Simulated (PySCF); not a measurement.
# What revPBE and PBE0 cost for C5H13O2

C5H13O2 (SMILES COCCC[OH+]C) has 20 atoms, and is taken here with a charge of +1 and with spin multiplicity 1. An NMR calculation at the PBE0/cc-pVDZ level (163 basis functions) took 19 s in PySCF, on 1 thread of an Arm Neoverse V1. Every run below took under a minute.

Neighbour distances: C–O 1.42 to 1.46 Å, C–C 1.52 to 1.53 Å, O–H 1.10 Å, C–H 1.09 to 1.10 Å. NMR calculations, run with PySCF 2.14.0 (with in-house routines). Settings: density fitting. Each one ran with 1 thread of an Arm Neoverse V1.
- revPBE (pcSseg-1, 184 functions): 38 s; mean C shielding 118.5 ppm, mean H shielding 26.96 ppm, HOMO–LUMO gap 7.07 eV
- PBE0 (cc-pVDZ, 163 functions): 19 s; mean C shielding 139.1 ppm, mean H shielding 27.06 ppm, HOMO–LUMO gap 9.75 eV

No ratio is drawn from the two times, since the runs differ in settings.

Times are wall-clock times, each measured once on a host shared with other jobs, which makes it rough. Results belong to these settings; their convergence is not shown here.
